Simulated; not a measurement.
# The cost of calculations on Zn2SO

The system is a crystal of composition Zn2SO. A run at the HSE06 level (4 atoms, 4×4×4 k mesh) finished in 30 s, on 4 threads of an Arm Neoverse N1. Every run below took under a minute.

Cell: 4 atoms, space group R3m, edges of 6.113 Å, angles of 33.5°, 15.47 Å³ per atom. Single points with forces and stress, computed with an electronic-structure code. Settings: no spin polarisation.
- PBE (plane waves to 420 eV with PAW; 6×6×6 mesh; also fields on a grid): 3.4 s on 4 threads of an Arm Neoverse N1; no gap, pressure 3.6 GPa, largest force 0.101 eV/Å
- r²SCAN (plane waves to 500 eV with PAW; 8×8×8 mesh; also bands on a path): 8.7 s on 2 threads of an Intel Xeon Platinum 8488C (Sapphire Rapids); gap 0.26 eV, pressure 0.0 GPa, largest force 0.002 eV/Å
- HSE06 (plane waves to 420 eV with PAW; 4×4×4 mesh; also fields on a grid): 30 s on 4 threads of an Arm Neoverse N1; gap 1.05 eV, pressure 1.8 GPa, largest force 0.061 eV/Å

No ratio to PBE is drawn for r²SCAN or HSE06, since the runs differ in hardware or settings.

The HSE06 run was launched with `dft run input.yaml --threads 4 --pin off --max-ram 3686MiB --backend cpu --events-out ev --progress --plain --runs-dir out`.

Each time is the wall time of a single run on a shared host, where other jobs can slow it. The program was a development build of December 2026, and later builds may differ in speed. Gaps are read on the k mesh, which can miss the band edges. The results hold for the settings shown, and need not be converged.
